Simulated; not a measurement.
# How long does r²SCAN take for C5H6BNO?

C5H6BNO (SMILES NC1=CC=C(C=O)B1) has 14 atoms, and is taken here as neutral and with spin multiplicity 1. A run at the r²SCAN-D4/def2-SVP level (142 basis functions) needed 3.0 s, on 2 threads of an Intel Xeon at 2.7 GHz. Every run below took under ten seconds.

Neighbour distances include: C–O 1.22 Å, C–N 1.34 Å, C–C 1.37 to 1.44 Å, B–C 1.53 to 1.63 Å. Single points, run with an electronic-structure code. Each one ran with 2 threads of an Intel Xeon at 2.7 GHz.
- r²SCAN-D4 (def2-SVP, 142 functions; no search from other starts): 3.0 s; energy −348.45911 hartree, HOMO–LUMO gap 1.16 eV
- HF (STO-3G, 46 functions): 0.61 s; energy −342.36031 hartree

No ratio is drawn from the two times, since the runs differ in settings.

The r²SCAN-D4/def2-SVP run was launched with `dft run input.yaml --threads 2 --pin off --max-ram 5220MiB --events-out events.jsonl --progress --plain --runs-dir runs`.

Times are wall-clock times, each measured once on a host shared with other jobs, which makes it rough. The times of the program are those of a development build of December 2026. Unless noted, its times include a search for a lower state from other starts. The results hold for the settings shown, and need not be converged.
